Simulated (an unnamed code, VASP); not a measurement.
# MgAl2C2: PBEsol and r²SCAN

The system is a crystal of composition MgAl2C2. A relaxation of cell and atoms at the r²SCAN+rVV10 level (10 atoms, 6×6×6 k mesh) needed 37 s in the unnamed code, on 4 threads of an Arm Neoverse V2.

Starting cell: 10 atoms, space group I4/mcm, edges of 5.416 Å, angles of 104.9°, 104.9° and 119°, 11.97 Å³ per atom. Relaxation of cell and atoms, computed with the unnamed code. Settings: plane waves to 500 eV with PAW; a 6×6×6 k mesh; no spin polarisation. r²SCAN+rVV10 took 37 s on 4 threads of an Arm Neoverse V2. Result: relaxed volume 12.60 Å³/atom, gap 0.03 eV.

The cell is the same as at the start above. Single point with forces and stress, run with VASP 6.6.1. Settings: plane waves to 600 eV with PAW (Al, C, Mg); a 6×6×6 k mesh; no spin polarisation; PBEsol. Result: no gap, pressure 0.0 GPa.

The r²SCAN+rVV10 run was launched with `dft run input.yaml --threads 4 --pin off --max-ram 4608MiB --backend cpu --events-out ev --progress --plain --runs-dir out`.

Times are wall-clock times, each measured once on a host shared with other jobs, which makes it rough. The unnamed code was a development build of December 2026, and later builds may differ in speed. Gaps are read on the k mesh, which can miss the band edges. The results hold for the settings shown, and need not be converged.
